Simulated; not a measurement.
# Timings for BHS2: PBE, CCSD(T) and more

BHS2 has 4 atoms, and is taken here as neutral and with spin multiplicity 1. A run at the CCSD(T)/def2-TZVPP level (129 basis functions) finished in 2.9 s, on 2 threads of an Arm Neoverse V2.

Neighbour distances: S–S 2.16 Å, B–S 1.76 Å, B–H 1.18 Å. Single points, run with an electronic-structure code. Settings: def2-TZVPP (129 functions). Hardware for each run: 2 threads of an Arm Neoverse V2.
- PBE-D4: 0.80 s; energy −821.50830 hartree
- r²SCAN-D4: 2.1 s; energy −821.81272 hartree
- B3LYP-D4: 1.2 s; energy −821.92422 hartree
- PBE0-D4: 1.1 s; energy −821.57241 hartree, HOMO–LUMO gap 4.40 eV
- ωB97M-V: 3.8 s; energy −821.82856 hartree
- CCSD(T) (11 frozen orbitals): 2.9 s; energy −820.86530 hartree, correlation energy −0.49656 hartree

On like hardware and at like settings, ωB97M-V took about 1.8 times as long as r²SCAN-D4, and CCSD(T) about 1.4 times.

The CCSD(T) run was launched with `dft run in.yaml --threads 2 --pin off --events-out ev --progress --plain --max-ram 4352MiB`.

Times are wall-clock times, each measured once on a shared host, where other jobs can slow it. The program was a development build of December 2026, and later builds may differ in speed. Unless noted, its times include a search for a lower state from other starts. The results hold for the settings shown, and need not be converged.
